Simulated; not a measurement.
# The cost of calculations on B4N3H6Cl

B4N3H6Cl (SMILES BB1NBNB(Cl)N1) has 14 atoms, and is taken here as neutral and with spin multiplicity 1. A run at the CCSD(T)/def2-SVP level (146 basis functions) took 70 s, on 2 threads of an Arm Neoverse V1. Every run below took under five minutes.

Neighbour distances include: B–Cl 1.79 Å, B–N 1.43 to 1.45 Å, B–B 1.70 Å, N–H 1.02 Å. Single points, computed with an electronic-structure code. Hardware for each run: 2 threads of an Arm Neoverse V1.

| Method | Basis | Energy (hartree) | Correlation energy (hartree) | Wall time | Notes |
| --- | --- | --- | --- | --- | --- |
| MP2 | def2-TZVPP (343 functions) | −726.65020 | −1.17607 | 21 s | 12 frozen orbitals |
| CCSD(T) | def2-SVP (146 functions) | −726.06083 | −1.03523 | 70 s | 12 frozen orbitals |

No ratio is drawn from the two times, since the runs differ in settings.

Another geometry was used too. Neighbour distances include: B–Cl 1.75 Å, B–N 1.41 to 1.43 Å, B–B 1.68 Å, N–H 1.01 Å. Single point, run with an electronic-structure code. Settings: def2-SVP (146 functions); no search from other starts. r²SCAN-D4 took 4.8 s on 2 threads of an Arm Neoverse V1. Result: energy −727.20299 hartree, HOMO–LUMO gap 3.96 eV.

The CCSD(T)/def2-SVP run was launched with `dft run input.yaml --threads 2 --pin off --max-ram 5220MiB --events-out events.jsonl --progress --plain --runs-dir runs`.

Times are wall-clock times, each measured once on a host shared with other jobs, which makes it rough. The program was a development build of December 2026, and later builds may differ in speed. Unless noted, its times include a search for a lower state from other starts. Results belong to these settings; their convergence is not shown here.
